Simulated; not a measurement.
GeH5OBr: results and run times by method

GeH5OBr has 8 atoms, and is taken here as neutral and with spin multiplicity 1. A run at the CCSD(T)/def2-TZVPP level (197 basis functions) needed 99 s, on 4 threads of an Arm Neoverse V1. Every run below took under five minutes.

Neighbour distances: Ge–O 1.80 Å, Br–H 1.46 Å, Ge–H 1.53 to 1.54 Å, O–H 0.96 Å. No bond of normal length joins GeH4O and HBr, which come within 1.74 Å. The geometry need not be a minimum. Single points, computed with an electronic-structure code. Each run used 4 threads of an Arm Neoverse V1.

Method     Basis                       Energy (hartree)  Correlation energy (hartree)  HOMO–LUMO gap (eV)  Wall time  Notes
LDA        def2-TZVPP (197 functions)  −4722.13805       –                             –                   0.90 s
PBE-D4     def2-TZVPP (197 functions)  −4728.65331       –                             –                   1.5 s
B97M-V     def2-TZVPP (197 functions)  −4728.56930       –                             –                   7.0 s
r²SCAN-D4  def2-TZVPP (197 functions)  −4729.37924       –                             –                   3.1 s
HF         STO-3G (46 functions)       −4673.16047       –                             –                   0.15 s
B3LYP-D4   def2-TZVPP (197 functions)  −4729.53240       –                             –                   2.2 s
PBE0-D4    def2-TZVPP (197 functions)  −4728.79997       –                             7.37                2.5 s
ωB97M-V    def2-TZVPP (197 functions)  −4729.14068       –                             –                   6.5 s
PBE-QIDH   def2-TZVPP (197 functions)  −4728.15387       –                             –                   4.1 s      19 frozen orbitals
MP2        def2-QZVPP (385 functions)  −4727.11625       −1.41041                      –                   16 s       19 frozen orbitals
RPA@PBE    def2-TZVPP (197 functions)  −4726.81456       −1.26303                      –                   3.4 s      19 frozen orbitals
CCSD(T)    def2-TZVPP (197 functions)  −4726.46747       −0.85752                      –                   99 s       19 frozen orbitals

At the same numerical settings on the same kind of machine, PBE-QIDH/def2-TZVPP took about 2.7 times as long as PBE-D4/def2-TZVPP, RPA@PBE/def2-TZVPP about 2.3 times and CCSD(T)/def2-TZVPP about 66 times. No ratio to PBE-D4/def2-TZVPP is drawn for MP2/def2-QZVPP, since the runs differ in settings.

The CCSD(T)/def2-TZVPP run was launched with:
    dft run in.yaml --threads 4 --pin off --events-out ev --progress --plain --max-ram 9574MiB

Times are wall-clock times, each measured once on a host shared with other jobs, which makes it rough. The program was a development build of December 2026, and later builds may differ in speed. Unless noted, its times include a search for a lower state from other starts. The results hold for the settings shown, and need not be converged.
